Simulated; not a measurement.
C3H7NSSi at 3 levels of theory: results, times and hardware

C3H7NSSi (SMILES C[SiH](S)CC#N) has 13 atoms, and is taken here as neutral and with spin multiplicity 1. A run at the CCSD(T)/def2-SVP level (127 basis functions) needed 7.5 s, on 2 threads of an Intel Xeon 6975P-C (Granite Rapids). Every run below took under ten seconds.

Neighbour distances include: Si–S 2.16 Å, Si–C 1.88 to 1.92 Å, C–N 1.16 Å, C–C 1.45 Å. Single points, run with an electronic-structure code. Hardware for each run: 2 threads of an Intel Xeon 6975P-C (Granite Rapids).

Method   Basis                       Energy (hartree)  Correlation energy (hartree)  Wall time  Notes
MP2      def2-TZVPP (306 functions)  −859.71493        −0.98568                      7.8 s      14 frozen orbitals
CCSD(T)  def2-SVP (127 functions)    −859.17242        −0.88158                      7.5 s      14 frozen orbitals

No ratio is drawn from the two times, since the runs differ in settings.

Another geometry was used too. Neighbour distances include: Si–S 2.16 Å, Si–C 1.90 to 1.93 Å, C–N 1.14 Å, C–C 1.43 Å. Single point, computed with an electronic-structure code. Settings: def2-SVP (127 functions); no search from other starts. r²SCAN-D4 took 1.3 s on 2 threads of an Intel Xeon 6975P-C (Granite Rapids). Result: energy −860.50043 hartree, HOMO–LUMO gap 6.38 eV.

The CCSD(T)/def2-SVP run was launched with:
    dft run input.yaml --threads 2 --pin off --max-ram 5220MiB --events-out events.jsonl --progress --plain --runs-dir runs

Each time is the wall time of a single run on a shared host, where other jobs can slow it. The times of the program are those of a development build of December 2026. Unless noted, its times include a search for a lower state from other starts. Results belong to these settings; their convergence is not shown here.
